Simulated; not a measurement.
# How long does CCSD(T) take for C3H6OS2?

C3H6OS2 (SMILES COC1CSS1) has 12 atoms, and is taken here as neutral and with spin multiplicity 1. A run at the CCSD(T)/def2-SVP level (122 basis functions) took 21 s, on 2 threads of an Arm Neoverse V2. Every run below took under a minute.

Neighbour distances include: S–S 2.16 Å, C–S 1.85 to 1.93 Å, C–O 1.37 to 1.42 Å, C–C 1.52 Å. Single points, run with an electronic-structure code. Each one ran with 2 threads of an Arm Neoverse V2.
- MP2 (def2-TZVPP, 292 functions; 14 frozen orbitals): 11 s; energy −988.16462 hartree, correlation energy −1.09204 hartree
- CCSD(T) (def2-SVP, 122 functions; 14 frozen orbitals): 21 s; energy −987.51920 hartree, correlation energy −0.95083 hartree

No cost ratio is given, since the runs differ in settings.

Another geometry was used too. Neighbour distances include: S–S 2.09 Å, C–S 1.83 to 1.88 Å, C–O 1.37 to 1.41 Å, C–C 1.52 Å. Single point, computed with an electronic-structure code. Settings: def2-SVP (122 functions); no search from other starts. r²SCAN-D4 took 2.8 s on 2 threads of an Arm Neoverse V2. Result: energy −988.93827 hartree.

The CCSD(T)/def2-SVP run was launched with `dft run input.yaml --threads 2 --pin off --max-ram 4350MiB --events-out events.jsonl --progress --plain --runs-dir runs`.

Each time is the wall time of a single run on a host shared with other jobs, which makes it rough. The program was a development build of December 2026, and later builds may differ in speed. Unless noted, its times include a search for a lower state from other starts. The results hold for the settings shown, and need not be converged.
